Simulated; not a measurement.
# Timings for MoB107N108: PBEsol and HSE06

The system is a supercell of composition MoB107N108 with a charge of +2 per cell. A run at the HSE06 level (216 atoms, 1×1×1 shifted k mesh) took 2.0 min, on one NVIDIA GB200 GPU and 8 threads of an Arm Neoverse V2. Every run below took under five minutes.

Cell: 216 atoms, edges of 10.817 Å, angles of 90°, 5.86 Å³ per atom. Single point with forces, populations and analysis of states, run with an electronic-structure code. Settings: plane waves to 420 eV with PAW; a 1×1×1 shifted k mesh; spin-polarised; symmetry off. HSE06 took 2.0 min on one NVIDIA GB200 GPU and 8 threads of an Arm Neoverse V2. Result: gap 1.92 eV, largest force 0.441 eV/Å, net moment 1.00 μB.

Starting cell: 216 atoms, edges of 10.817 Å, angles of 90°, 5.86 Å³ per atom. Its atoms' positions may differ from those above. Relaxation of the atoms, run with an electronic-structure code. Further output: populations. Settings: plane waves to 420 eV with PAW; a 1×1×1 shifted k mesh; spin-polarised; symmetry off. PBEsol took 18 s on one NVIDIA GB200 GPU and 8 threads of an Arm Neoverse V2. Result: gap 0.17 eV, net moment 1.00 μB.

The HSE06 run was launched with `dft run in.yaml --threads 8 --pin off --max-ram 118750MiB --runs-dir r --events-out ev --progress --plain --backend cuda --devices 0, --max-vram 170GiB`.

Times are wall-clock times, each measured once on a shared host, where other jobs can slow it. Other jobs may have used the GPU too. The program was a development build of December 2026, and later builds may differ in speed. With spin, its times can include a search for a lower state. Gaps lie between the cell's highest filled and lowest empty level on the k mesh. Results belong to these settings; their convergence is not shown here.
